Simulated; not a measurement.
# Be2F2 at 3 levels of theory: results, times and hardware

Be2F2 has 4 atoms, and is taken here as neutral and with spin multiplicity 3, which need not be its ground state. A run at the PBE0-D4/def2-TZVP level (100 basis functions) needed 4.0 s, on 4 threads of an Arm Neoverse V2. Every run below took under ten seconds.

Neighbour distances: Be–F 1.35 to 1.52 Å. Single points, run with an electronic-structure code. Settings: def2-TZVP (100 functions); unrestricted; no search from other starts. Hardware for each run: 4 threads of an Arm Neoverse V2.
- PBE-D4 (started from an earlier run): 3.0 s; energy −229.02248 hartree
- r²SCAN-D4 (started from an earlier run): 3.6 s; energy −229.17255 hartree
- PBE0-D4: 4.0 s; energy −229.02651 hartree

No ratio to PBE-D4 is drawn for r²SCAN-D4 or PBE0-D4, because of different settings or a start from an earlier run.

The PBE0-D4 run was launched with `dft run in.yaml --threads 4 --pin off --events-out ev --progress --plain --max-ram 3916MiB`.

Times are wall-clock times, each measured once on a host shared with other jobs, which makes it rough. The program was a development build of December 2026, and later builds may differ in speed. The results hold for the settings shown, and need not be converged.
